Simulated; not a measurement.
# CH3AlTe at 6 levels of theory: results, times and hardware

CH3AlTe has 6 atoms, and is taken here as neutral and with spin multiplicity 1. A run at the CCSD(T)/def2-TZVPP level (165 basis functions) took 45 s, on 2 threads of an Arm Neoverse V2. Every run below took under a minute.

Neighbour distances include: Al–Te 2.79 Å, C–Te 1.98 Å, Al–C 1.95 Å, Al–H 1.58 Å. Single points, run with an electronic-structure code. Settings: def2-TZVPP (165 functions); core potential. Each run used 2 threads of an Arm Neoverse V2.

| Method | Energy (hartree) | Correlation energy (hartree) | HOMO–LUMO gap (eV) | Wall time | Notes |
| --- | --- | --- | --- | --- | --- |
| PBE-D4 | −550.13813 | – | – | 1.8 s |  |
| r²SCAN-D4 | −550.38526 | – | – | 3.5 s |  |
| B3LYP-D4 | −550.45576 | – | – | 2.5 s |  |
| PBE0-D4 | −550.17886 | – | 3.37 | 2.4 s |  |
| ωB97M-V | −550.26034 | – | – | 9.5 s |  |
| CCSD(T) | −549.23119 | −0.73328 | – | 45 s | 10 frozen orbitals |

With matching settings and hardware, r²SCAN-D4 took about 1.9 times as long as PBE-D4, ωB97M-V about 5.3 times and CCSD(T) about 25 times.

The CCSD(T) run was launched with `dft run in.yaml --threads 2 --pin off --events-out ev --progress --plain --max-ram 4352MiB`.

Times are wall-clock times, each measured once on a shared host, where other jobs can slow it. The times of the program are those of a development build of December 2026. Unless noted, its times include a search for a lower state from other starts. The results hold for the settings shown, and need not be converged.
